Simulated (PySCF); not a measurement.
# How long does PBE0 take for C4H2Cl2?

C4H2Cl2 (SMILES ClC=C1C=C1Cl) has 8 atoms, and is taken here as neutral and with spin multiplicity 1. A TDDFT calculation at the PBE0/def2-SVPD level (150 basis functions) took 9.3 s in PySCF, on 1 thread of an Intel Xeon 6975P-C (Granite Rapids).

Neighbour distances: C–Cl 1.66 to 1.74 Å, C–C 1.31 to 1.46 Å, C–H 1.06 to 1.08 Å. TDDFT calculations with polarisability, run with PySCF 2.14.0 (with in-house routines). Settings: density fitting. Each run used 1 thread of an Intel Xeon 6975P-C (Granite Rapids).

| Method | Basis | Lowest singlet excitation (eV) | HOMO–LUMO gap (eV) | Wall time | Notes |
| --- | --- | --- | --- | --- | --- |
| LC-ωPBE | MINI (40 functions) | 5.23 | 10.19 | 3.0 s | 6 singlets and 2 triplets |
| PBE0 | def2-SVPD (150 functions) | 4.09 | 5.16 | 9.3 s | 6 singlets and 2 triplets; also fields on a grid |

No ratio is drawn from the two times, since the runs differ in settings.

Each time is the wall time of a single run on a shared host, where other jobs can slow it. The results hold for the settings shown, and need not be converged.
